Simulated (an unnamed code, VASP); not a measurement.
# The cost of calculations on C6H24

The system is a disordered cell of composition C6H24. A relaxation of the atoms at the r²SCAN-D3(BJ) level (30 atoms, 1×1×1 k mesh) finished in 2.4 min in the unnamed code, on 1 thread of an Arm Neoverse V1.

Starting cell: 30 atoms, edges of 7.891 Å, angles of 90°, 16.38 Å³ per atom. Relaxation of the atoms, run with the unnamed code. Further output: fields on a grid. Settings: plane waves to 500 eV with PAW; a 1×1×1 k mesh; no spin polarisation. r²SCAN-D3(BJ) took 2.4 min on 1 thread of an Arm Neoverse V1. Result: gap 7.97 eV.

Cell: 30 atoms, edges of 7.891 Å, angles of 90°, 16.38 Å³ per atom. Its atoms' positions may differ from those above. Single point with forces and stress, computed with VASP 6.6.1. Settings: plane waves to 520 eV with PAW (C, H); a 1×1×1 k mesh; no spin polarisation; PBE-D3(BJ). Result: pressure 0.2 GPa, largest force 0.130 eV/Å.

The r²SCAN-D3(BJ) run was launched with `dft run input.yaml --threads 1 --pin off --max-ram 3072MiB --backend cpu --events-out ev --progress --plain --runs-dir out`.

Each time is the wall time of a single run on a host shared with other jobs, which makes it rough. The times of the unnamed code are those of a development build of December 2026. Gaps lie between the cell's highest filled and lowest empty level on the k mesh. The 1×1×1 mesh is coarse, and a denser one would cost more. Results belong to these settings; their convergence is not shown here.
